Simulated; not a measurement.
# The cost of calculations on Li2I2

Li2I2 has 4 atoms, and is taken here with a charge of −1 and with spin multiplicity 4, which need not be its ground state. A run at the CCSD(T)/def2-SVPD level (94 basis functions) needed 35 s, on 4 threads of an Arm Neoverse V1, building on an earlier run. Every run below took under a minute.

Neighbour distances: I–I 3.23 Å, Li–I 2.80 to 2.99 Å. Single points, computed with an electronic-structure code. Settings: unrestricted; no search from other starts. Each one ran with 4 threads of an Arm Neoverse V1.

| Method | Basis | Energy (hartree) | Correlation energy (hartree) | Wall time | Notes |
| --- | --- | --- | --- | --- | --- |
| LDA | def2-TZVPD (152 functions) | −609.44200 | – | 1.9 s | core potential; started from an earlier run |
| PBE-D4 | def2-TZVPD (152 functions) | −610.48468 | – | 3.6 s | core potential; started from an earlier run |
| r²SCAN-D4 | def2-TZVPD (152 functions) | −610.77478 | – | 8.5 s | core potential; started from an earlier run |
| HF | STO-3G (64 functions) | −13716.12179 | – | 1.3 s |  |
| PBE0-D4 | def2-TZVPD (152 functions) | −610.54303 | – | 5.5 s | core potential; started from an earlier run |
| r²SCAN0-D4 | def2-TZVPD (152 functions) | −610.72307 | – | 9.5 s | core potential; started from an earlier run |
| ωB97X-V | def2-TZVPD (152 functions) | −610.50290 | – | 14 s | core potential; started from an earlier run |
| MP2 | def2-TZVPD (152 functions) | −609.39039 | −1.06434 | 4.7 s | 8 frozen orbitals; core potential; started from an earlier run |
| RPA@PBE | def2-TZVPD (152 functions) | −609.70856 | −1.41321 | 8.0 s | 8 frozen orbitals; core potential; started from an earlier run |
| CCSD(T) | def2-SVPD (94 functions) | −608.59326 | −0.29227 | 35 s | 8 frozen orbitals; core potential; started from an earlier run |

No ratio to PBE-D4/def2-TZVPD is drawn for the higher levels, because of different settings or a start from an earlier run. The highest filled level lies above zero in at least one run, where the extra charge is then held only by the finite basis.

The CCSD(T)/def2-SVPD run was launched with `dft run in.yaml --threads 4 --pin off --events-out ev --progress --plain --max-ram 3916MiB`.

Times are wall-clock times, each measured once on a shared host, where other jobs can slow it. The program was a development build of December 2026, and later builds may differ in speed. The results hold for the settings shown, and need not be converged.
